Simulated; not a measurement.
# Timings for CH4BrSiZn: r²SCAN, CCSD(T) and more

CH4BrSiZn (SMILES [SiH2+][CH2][Zn][Br]) has 8 atoms, and is taken here with a charge of +1 and with spin multiplicity 1. A run at the CCSD(T)/def2-SVP level (115 basis functions) took 26 s, on 2 threads of an Arm Neoverse V2.

Neighbour distances include: Zn–Br 2.19 Å, Zn–C 1.99 Å, Si–C 1.78 Å, Si–H 1.47 Å. Single points, run with an electronic-structure code. Each one ran with 2 threads of an Arm Neoverse V2.
- PBE0 (def2-TZVPD, 224 functions; also forces): 15 s; energy −4682.62057 hartree, HOMO–LUMO gap 3.76 eV
- MP2 (def2-TZVPP, 241 functions; 20 frozen orbitals): 9.3 s; energy −4680.53980 hartree, correlation energy −1.37390 hartree
- CCSD(T) (def2-SVP, 115 functions; 20 frozen orbitals): 26 s; energy −4679.30616 hartree, correlation energy −0.84747 hartree

No ratio to PBE0/def2-TZVPD is drawn for MP2/def2-TZVPP or CCSD(T)/def2-SVP, since the runs differ in settings.

Another geometry was used too. Neighbour distances include: Zn–Br 2.22 Å, Zn–C 2.12 Å, Si–C 1.84 Å, Si–H 1.46 Å. Single point, run with an electronic-structure code. Settings: def2-SVP (115 functions); no search from other starts. r²SCAN-D4 took 2.6 s on 2 threads of an Arm Neoverse V2. Result: energy −4682.54532 hartree, HOMO–LUMO gap 1.87 eV.

The CCSD(T)/def2-SVP run was launched with `dft run input.yaml --threads 2 --pin off --max-ram 4350MiB --events-out events.jsonl --progress --plain --runs-dir runs`.

Times are wall-clock times, each measured once on a shared host, where other jobs can slow it. The times of the program are those of a development build of December 2026. Unless noted, its times include a search for a lower state from other starts. Results belong to these settings; their convergence is not shown here.
